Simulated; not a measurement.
# The cost of calculations on C2H3FSi

C2H3FSi has 7 atoms, and is taken here with a charge of +1 and with spin multiplicity 2. A run at the CCSD(T)/def2-TZVPP level (177 basis functions) took 3.9 min, on 2 threads of an Arm Neoverse V1. Every run below took under ten minutes.

Neighbour distances: Si–C 1.82 Å, C–F 1.27 Å, C–C 1.20 Å, Si–H 1.48 Å. Single points, run with an electronic-structure code. Settings: unrestricted. Each one ran with 2 threads of an Arm Neoverse V1.

| Method | Basis | Energy (hartree) | Correlation energy (hartree) | Wall time | Notes |
| --- | --- | --- | --- | --- | --- |
| PBE-D4 | def2-TZVPP (177 functions) | −466.61809 | – | 32 s |  |
| r²SCAN-D4 | def2-TZVPP (177 functions) | −466.84233 | – | 1.7 min |  |
| B3LYP-D4 | def2-TZVPP (177 functions) | −466.98439 | – | 68 s |  |
| PBE0-D4 | def2-TZVPP (177 functions) | −466.63849 | – | 71 s |  |
| ωB97M-V | def2-TZVPP (177 functions) | −466.86908 | – | 5.0 min |  |
| B2PLYP | def2-TZVPP (177 functions) | −466.70562 | – | 2.1 min | 8 frozen orbitals |
| MP2 | def2-QZVPP (331 functions) | −466.17299 | −0.66156 | 8.1 min | 8 frozen orbitals |
| CCSD(T) | def2-TZVPP (177 functions) | −466.17220 | −0.67754 | 3.9 min | 8 frozen orbitals |

No ratio to PBE-D4/def2-TZVPP is drawn for the higher levels, because of different settings or searches for a lower state.

The CCSD(T)/def2-TZVPP run was launched with `dft run in.yaml --threads 2 --pin off --events-out ev --progress --plain --max-ram 4352MiB`.

Each time is the wall time of a single run on a shared host, where other jobs can slow it. The times of the program are those of a development build of December 2026. Unless noted, its times include a search for a lower state from other starts. The results hold for the settings shown, and need not be converged.
